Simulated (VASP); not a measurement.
What PBE and r²SCAN cost for RaPd3

The system is a crystal of composition RaPd3. A run at the r²SCAN level (4 atoms, 10×10×10 k mesh) needed 24 min in VASP, with 1 MPI rank on an AMD EPYC (Zen 3).

Cell: 4 atoms, space group I4/mmm, edges of 5.342 Å, angles of 128°, 128° and 76.6°, 22.98 Å³ per atom. Single points with forces and stress, run with VASP 6.6.1. Settings: a 10×10×10 k mesh; no spin polarisation.

Method  Basis                    Gap (eV)  Pressure (GPa)  Wall time  Hardware
PBE     PAW (Pd, Ra_sv), 500 eV  none      −4.4            2.3 min    1 MPI rank, AMD EPYC (Zen 5)
PBEsol  PAW (Pd, Ra_sv), 500 eV  none      −9.1            3.6 min    1 MPI rank, AMD EPYC (Zen 5)
r²SCAN  PAW (Pd, Ra_sv), 550 eV  none      −5.7            24 min     1 MPI rank, AMD EPYC (Zen 3)

No ratio to PBE is drawn for r²SCAN, since the runs differ in hardware and settings. The time of r²SCAN includes a first step with PBE, which took 6.2 min.

Each step of the r²SCAN run was launched with:
    mpirun -np 1 vasp_std > vasp.out

Each time is the wall time of a single run on a host shared with other jobs, which makes it rough. Results belong to these settings; their convergence is not shown here.
